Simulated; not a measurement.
# The cost of calculations on C2H3ClGe

C2H3ClGe has 7 atoms, and is taken here as neutral and with spin multiplicity 1. A run at the PBE0-D4/def2-TZVP level (165 basis functions) finished in 8.3 s, on 1 thread of an Arm Neoverse V2.

Neighbour distances include: Ge–Cl 2.15 Å, Ge–C 1.88 Å, C–C 1.32 Å, Ge–H 1.51 Å. No bond of normal length joins C2H2ClGe and H, which come within 1.51 Å. Single point with forces, run with an electronic-structure code. Settings: def2-TZVP (165 functions). BHLYP-D4 took 6.6 s on 1 thread of an Arm Neoverse V2. Result: energy −2615.07234 hartree, dipole 1.92 D.

Another geometry was used too. Neighbour distances include: Ge–Cl 2.15 Å, Ge–C 1.89 Å, C–C 1.33 Å, Ge–H 1.52 Å. No bond of normal length joins C2H2ClGe and H, which come within 1.42 Å. Single point with forces, run with an electronic-structure code. Settings: def2-TZVP (165 functions). PBE0-D4 took 8.3 s on 1 thread of an Arm Neoverse V2. Result: energy −2614.65693 hartree, dipole 1.94 D.

The PBE0-D4 run was launched with `dft run input.yaml --threads 1 --pin off --max-ram 2560MiB --backend cpu --events-out ev --progress --plain --runs-dir out`.

Each time is the wall time of a single run on a shared host, where other jobs can slow it. The times of the program are those of a development build of December 2026. Unless noted, its times include a search for a lower state from other starts. The results hold for the settings shown, and need not be converged.
